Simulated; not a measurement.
# CHFMgSi: results and run times by method

CHFMgSi (SMILES [F][Mg-]1[CH]=[Si+]1) has 5 atoms, and is taken here as neutral and with spin multiplicity 1. A run at the CCSD(T)/def2-TZVPP level (150 basis functions) finished in 61 s, on 1 thread of an Arm Neoverse V1. Every run below took under five minutes.

Neighbour distances include: Mg–Si 2.77 Å, Mg–F 1.76 Å, Si–C 1.67 Å, Mg–C 2.14 Å. Single points, run with an electronic-structure code. Each one ran with 1 thread of an Arm Neoverse V1.
- PBE0 (def2-TZVPD, 164 functions; also forces): 6.6 s; energy −627.82311 hartree, HOMO–LUMO gap 4.81 eV, dipole 2.03 D
- CCSD(T) (def2-TZVPP, 150 functions; 8 frozen orbitals): 61 s; energy −627.26001 hartree, correlation energy −0.76396 hartree

No cost ratio is given, since the runs differ in settings.

Another geometry was used too. Neighbour distances include: Mg–Si 2.66 Å, Mg–F 1.75 Å, Si–C 1.74 Å, Mg–C 2.08 Å. Single point, computed with an electronic-structure code. Settings: def2-SVP (69 functions); no search from other starts. r²SCAN-D4 took 2.3 s on 1 thread of an Arm Neoverse V1. Result: energy −627.71201 hartree.

The CCSD(T)/def2-TZVPP run was launched with `dft run input.yaml --threads 1 --pin off --max-ram 2610MiB --events-out events.jsonl --progress --plain --runs-dir runs`.

Each time is the wall time of a single run on a host shared with other jobs, which makes it rough. The program was a development build of December 2026, and later builds may differ in speed. Unless noted, its times include a search for a lower state from other starts. Results belong to these settings; their convergence is not shown here.
